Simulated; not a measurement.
# SiH5OBr at 12 levels of theory: results, times and hardware

SiH5OBr has 8 atoms, and is taken here as neutral and with spin multiplicity 1. A run at the CCSD(T)/def2-TZVPP level (191 basis functions) finished in 52 s, on 4 threads of an Arm Neoverse V1. Every run below took under a minute.

Neighbour distances: Si–Br 2.24 Å, Si–H 1.48 Å, O–H 0.96 Å. No bond of normal length joins SiH3Br and H2O, which come within 2.79 Å. The geometry need not be a minimum. Single points, computed with an electronic-structure code. Each one ran with 4 threads of an Arm Neoverse V1.

| Method | Basis | Energy (hartree) | Correlation energy (hartree) | HOMO–LUMO gap (eV) | Wall time | Notes |
| --- | --- | --- | --- | --- | --- | --- |
| BLYP-D4 | def2-TZVPP (191 functions) | −2941.97199 | – | – | 1.4 s |  |
| PBE-D4 | def2-TZVPP (191 functions) | −2941.33864 | – | – | 1.3 s |  |
| B97M-V | def2-TZVPP (191 functions) | −2941.39968 | – | – | 5.5 s |  |
| r²SCAN-D4 | def2-TZVPP (191 functions) | −2941.88144 | – | – | 2.5 s |  |
| HF | STO-3G (37 functions) | −2907.01741 | – | – | 0.10 s |  |
| B3LYP-D4 | def2-TZVPP (191 functions) | −2942.02757 | – | – | 1.8 s |  |
| PBE0-D4 | def2-TZVPP (191 functions) | −2941.46136 | – | 8.15 | 1.9 s |  |
| ωB97M-V | def2-TZVPP (191 functions) | −2941.75980 | – | – | 6.5 s |  |
| B2PLYP | def2-TZVPP (191 functions) | −2941.40584 | – | – | 3.3 s | 15 frozen orbitals |
| MP2 | def2-QZVPP (366 functions) | −2940.29626 | −1.02089 | – | 12 s | 15 frozen orbitals |
| RPA@PBE | def2-TZVPP (191 functions) | −2940.25461 | −1.08446 | – | 3.1 s | 15 frozen orbitals |
| CCSD(T) | def2-TZVPP (191 functions) | −2939.93798 | −0.72504 | – | 52 s | 15 frozen orbitals |

At the same numerical settings on the same kind of machine, B2PLYP/def2-TZVPP took about 2.5 times as long as PBE-D4/def2-TZVPP, RPA@PBE/def2-TZVPP about 2.4 times and CCSD(T)/def2-TZVPP about 40 times. No ratio to PBE-D4/def2-TZVPP is drawn for MP2/def2-QZVPP, since the runs differ in settings.

The CCSD(T)/def2-TZVPP run was launched with `dft run in.yaml --threads 4 --pin off --events-out ev --progress --plain --max-ram 9574MiB`.

Times are wall-clock times, each measured once on a shared host, where other jobs can slow it. The times of the program are those of a development build of December 2026. Unless noted, its times include a search for a lower state from other starts. Results belong to these settings; their convergence is not shown here.
